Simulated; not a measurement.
The cost of calculations on CaGa63As63

The system is a supercell of composition CaGa63As63 with a charge of +1 per cell. A run at the r²SCAN level (127 atoms, 2×2×2 shifted k mesh) finished in 85 s, on one NVIDIA H100 GPU and 4 threads of an AMD EPYC 7R13 (Zen 3). Every run below took under five minutes.

Cell: 127 atoms, edges of 16.023 Å, angles of 60°, 22.90 Å³ per atom. Single points with forces, computed with an electronic-structure code. Settings: spin-polarised; total moment held. Each one ran with one NVIDIA H100 GPU and 4 threads of an AMD EPYC 7R13 (Zen 3).

Method  Basis                         k mesh         Gap (eV)  Largest force (eV/Å)  Net moment (μB)  Wall time  Notes
PBE     PAW (an earlier set), 420 eV  1×1×1 shifted  0.03      0.037                 1.00             14 s       started from an earlier run
r²SCAN  PAW (an earlier set), 500 eV  2×2×2 shifted  none      0.253                 1.00             85 s

No cost ratio is given, since the runs differ in settings.

Each time is the wall time of a single run on a shared host, where other jobs can slow it. Other jobs may have used the GPU too. The times of the program are those of a development build of December 2026. With spin, its times can include a search for a lower state. Gaps lie between the cell's highest filled and lowest empty level on the k mesh. Results belong to these settings; their convergence is not shown here.
